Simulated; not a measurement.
C3H2FMg: results and run times by method

C3H2FMg (SMILES [CH2-]C#[C][Mg][F]) has 7 atoms, and is taken here with a charge of −1 and with spin multiplicity 3, which need not be its ground state. A run at the CCSD(T)/def2-SVPD level (120 basis functions) took 28 s, on 2 threads of an AMD EPYC 9B45 (Zen 5). Every run below took under a minute.

Neighbour distances: Mg–F 1.84 Å, Mg–C 2.14 Å, C–C 1.26 to 1.37 Å, C–H 1.09 Å. Single points, computed with an electronic-structure code. Settings: unrestricted. Each run used 2 threads of an AMD EPYC 9B45 (Zen 5).

Method   Basis                        Energy (hartree)  Correlation energy (hartree)  Wall time  Notes
MP2      def2-TZVPPD (220 functions)  −414.79521        −0.88018                      4.2 s      5 frozen orbitals
CCSD(T)  def2-SVPD (120 functions)    −414.26415        −0.66353                      28 s       5 frozen orbitals

No cost ratio is given, since the runs differ in settings. ⟨S²⟩ of the unrestricted determinant reaches 2.23, against 2.00 for a pure spin state.

Another geometry was used too. Neighbour distances: Mg–F 1.78 Å, Mg–C 2.19 Å, C–C 1.25 to 1.36 Å, C–H 1.09 Å. Single point, run with an electronic-structure code. Settings: def2-SVPD (120 functions); unrestricted; no search from other starts. r²SCAN-D4 took 1.5 s on 2 threads of an AMD EPYC 9B45 (Zen 5). Result: energy −415.05769 hartree.

The CCSD(T)/def2-SVPD run was launched with:
    dft run input.yaml --threads 2 --pin off --max-ram 4350MiB --events-out events.jsonl --progress --plain --runs-dir runs

Each time is the wall time of a single run on a shared host, where other jobs can slow it. The program was a development build of December 2026, and later builds may differ in speed. Unless noted, its times include a search for a lower state from other starts. Results belong to these settings; their convergence is not shown here.
